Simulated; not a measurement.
# C2H5ClFSi: results and run times by method

C2H5ClFSi (SMILES C[C](Cl)[SiH2]F) has 10 atoms, and is taken here as neutral and with spin multiplicity 2. A run at the r²SCAN-D4/def2-SVP level (103 basis functions) needed 10 s, on 2 threads of an AMD EPYC (Zen 3). Every run below took under a minute.

Neighbour distances include: C–Cl 1.71 Å, Si–F 1.61 Å, Si–C 1.86 Å, C–C 1.48 Å. Single points, computed with an electronic-structure code. Settings: unrestricted. Hardware for each run: 2 threads of an AMD EPYC (Zen 3).
- r²SCAN-D4 (def2-SVP, 103 functions; no search from other starts): 10 s; energy −928.24836 hartree
- HF (STO-3G, 38 functions): 1.4 s; energy −915.93037 hartree

No cost ratio is given, since the runs differ in settings.

The r²SCAN-D4/def2-SVP run was launched with `dft run input.yaml --threads 2 --pin off --max-ram 4350MiB --events-out events.jsonl --progress --plain --runs-dir runs`.

Times are wall-clock times, each measured once on a shared host, where other jobs can slow it. The times of the program are those of a development build of December 2026. Unless noted, its times include a search for a lower state from other starts. Results belong to these settings; their convergence is not shown here.
